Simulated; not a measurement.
# Timings for C4H7NO: RPBE and RPA@HF

C4H7NO has 13 atoms, and is taken here with a charge of −1 and with spin multiplicity 2. A run at the RPA@HF/cc-pVDZ level (119 basis functions) needed 6.5 s, on 4 threads of an Arm Neoverse V2. Every run below took under a minute.

Neighbour distances include: C–O 1.35 to 1.48 Å, C–N 1.45 Å, C–C 1.31 to 1.50 Å, N–H 1.01 Å. Single points, run with an electronic-structure code. Each run used 4 threads of an Arm Neoverse V2.

| Method | Basis | Energy (hartree) | Correlation energy (hartree) | Wall time | Notes |
| --- | --- | --- | --- | --- | --- |
| RPBE-D3(BJ)-ATM | def2-TZVPP (284 functions) | −286.62992 | – | 15 s | unrestricted |
| RPA@HF | cc-pVDZ (119 functions) | −285.78854 | −1.01477 | 6.5 s | 6 frozen orbitals; restricted open-shell; scalar-relativistic |

No ratio is drawn from the two times, since the runs differ in settings.

The RPA@HF/cc-pVDZ run was launched with `dft run in.yaml --threads 4 --pin off --events-out ev --progress --plain --max-ram 10444MiB`.

Each time is the wall time of a single run on a shared host, where other jobs can slow it. The program was a development build of December 2026, and later builds may differ in speed. Unless noted, its times include a search for a lower state from other starts. The results hold for the settings shown, and need not be converged.
